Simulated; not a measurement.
# The cost of calculations on BeSe

BeSe has 2 atoms, and is taken here with a charge of +1 and with spin multiplicity 6, which need not be its ground state. A run at the full CI/cc-pVDZ level (41 basis functions) needed 87 s, on 1 thread of an Arm Neoverse V1. Every run below took under five minutes.

Neighbour distances: Be–Se 2.34 Å. Single points, run with an electronic-structure code. Settings: cc-pVDZ (41 functions). Each run used 1 thread of an Arm Neoverse V1.

| Method | Energy (hartree) | Correlation energy (hartree) | Wall time | Notes |
| --- | --- | --- | --- | --- |
| PBE | −2415.23003 | – | 1.7 s | unrestricted |
| B97M-V | −2415.19499 | – | 12 s | unrestricted |
| r²SCAN | −2415.60274 | – | 4.4 s | unrestricted |
| HF | −2413.92418 | – | 0.63 s | unrestricted |
| B3LYP | −2415.65597 | – | 2.8 s | unrestricted |
| PBE0 | −2415.31674 | – | 2.9 s | unrestricted |
| ωB97M-V | −2415.47236 | – | 12 s | unrestricted |
| B2PLYP | −2415.18384 | – | 3.6 s | 15 frozen orbitals; unrestricted |
| RPA@PBE | −2414.06708 | −0.15466 | 2.2 s | 15 frozen orbitals; unrestricted |
| CCSD(T) | −2414.00738 | −0.08320 | 1.8 s | 15 frozen orbitals; unrestricted |
| CCSDT(Q) | −2414.00772 | −0.08353 | 4.2 s | 15 frozen orbitals; unrestricted |
| full CI | −2414.00708 | – | 87 s | 15 frozen orbitals; restricted open-shell |

No ratio to PBE is drawn for the higher levels, because of different settings or searches for a lower state. CCSDT(Q) lies 0.34 millihartree below CCSD(T).

The full CI run was launched with `dft run in.yaml --threads 1 --pin off --events-out ev --progress --plain --max-ram 2393MiB`.

Times are wall-clock times, each measured once on a shared host, where other jobs can slow it. The times of the program are those of a development build of December 2026. Unless noted, its times include a search for a lower state from other starts. Results belong to these settings; their convergence is not shown here.
